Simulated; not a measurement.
# In2PBr3: results and run times by method

In2PBr3 has 6 atoms, and is taken here as neutral and with spin multiplicity 3, which need not be its ground state. A run at the PBE0-D4/def2-SVP level (166 basis functions) needed 12 s, on 4 threads of an Arm Neoverse V2. Every run below took under a minute.

Neighbour distances: In–In 3.23 Å, In–Br 2.49 to 2.77 Å, In–P 2.44 Å. Single points, computed with an electronic-structure code. Settings: def2-SVP (166 functions); unrestricted; no search from other starts; core potential. Hardware for each run: 4 threads of an Arm Neoverse V2.
- PBE-D4 (started from an earlier run): 5.5 s; energy −8441.87584 hartree
- r²SCAN-D4 (started from an earlier run): 17 s; energy −8443.27316 hartree
- PBE0-D4: 12 s; energy −8442.16188 hartree

No ratio to PBE-D4 is drawn for r²SCAN-D4 or PBE0-D4, because of different settings or a start from an earlier run.

The PBE0-D4 run was launched with `dft run in.yaml --threads 4 --pin off --events-out ev --progress --plain --max-ram 4787MiB`.

Times are wall-clock times, each measured once on a shared host, where other jobs can slow it. The program was a development build of December 2026, and later builds may differ in speed. The results hold for the settings shown, and need not be converged.
